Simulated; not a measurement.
# The cost of calculations on CH3MgO

CH3MgO has 6 atoms, and is taken here with a charge of +1 and with spin multiplicity 1. A run at the CCSD(T)/def2-TZVPP level (136 basis functions) needed 17 s, on 2 threads of an Arm Neoverse V2.

Neighbour distances: Mg–O 1.71 Å, C–O 1.40 Å, C–H 1.09 Å. Single points, computed with an electronic-structure code. Settings: def2-TZVPP (136 functions). Each run used 2 threads of an Arm Neoverse V2.
- PBE-D4: 1.6 s; energy −314.72530 hartree
- r²SCAN-D4: 2.4 s; energy −314.89691 hartree
- B3LYP-D4: 1.5 s; energy −315.01053 hartree
- PBE0-D4: 1.4 s; energy −314.74799 hartree, HOMO–LUMO gap 2.83 eV
- ωB97M-V: 5.5 s; energy −314.92721 hartree
- CCSD(T) (3 frozen orbitals): 17 s; energy −314.51163 hartree, correlation energy −0.62923 hartree

With matching settings and hardware, r²SCAN-D4 took about 1.5 times as long as PBE-D4, ωB97M-V about 3.4 times and CCSD(T) about 11 times.

The CCSD(T) run was launched with `dft run in.yaml --threads 2 --pin off --events-out ev --progress --plain --max-ram 4352MiB`.

Each time is the wall time of a single run on a host shared with other jobs, which makes it rough. The times of the program are those of a development build of December 2026. Unless noted, its times include a search for a lower state from other starts. Results belong to these settings; their convergence is not shown here.
